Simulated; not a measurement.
# Au2Cl2: results and run times by method

Au2Cl2 has 4 atoms, and is taken here as neutral and with spin multiplicity 5, which need not be its ground state. A run at the RPA@PBE/def2-TZVP level (154 basis functions) finished in 4.3 s, on 4 threads of an Arm Neoverse V2, building on an earlier run. Every run below took under ten seconds.

Neighbour distances: Au–Cl 2.53 Å. Single points, computed with an electronic-structure code. Settings: def2-TZVP (154 functions); unrestricted; no search from other starts; core potential; started from an earlier run. Each run used 4 threads of an Arm Neoverse V2.

| Method | Energy (hartree) | Correlation energy (hartree) | Wall time | Notes |
| --- | --- | --- | --- | --- |
| PBE-D4 | −1191.54164 | – | 2.5 s |  |
| B97M-V | −1191.55126 | – | 9.5 s |  |
| r²SCAN-D4 | −1191.88790 | – | 6.0 s |  |
| CAM-B3LYP-D4 | −1191.74577 | – | 4.3 s |  |
| PBE0-D4 | −1191.50518 | – | 3.6 s |  |
| r²SCAN0-D4 | −1191.74697 | – | 7.0 s |  |
| PBE-QIDH | −1190.93465 | – | 7.0 s | 10 frozen orbitals |
| RPA@PBE | −1190.14379 | −1.71068 | 4.3 s | 10 frozen orbitals |

No ratio to PBE-D4 is drawn for the higher levels, because of a start from an earlier run.

The RPA@PBE run was launched with `dft run in.yaml --threads 4 --pin off --events-out ev --progress --plain --max-ram 3916MiB`.

Each time is the wall time of a single run on a shared host, where other jobs can slow it. The program was a development build of December 2026, and later builds may differ in speed. The results hold for the settings shown, and need not be converged.
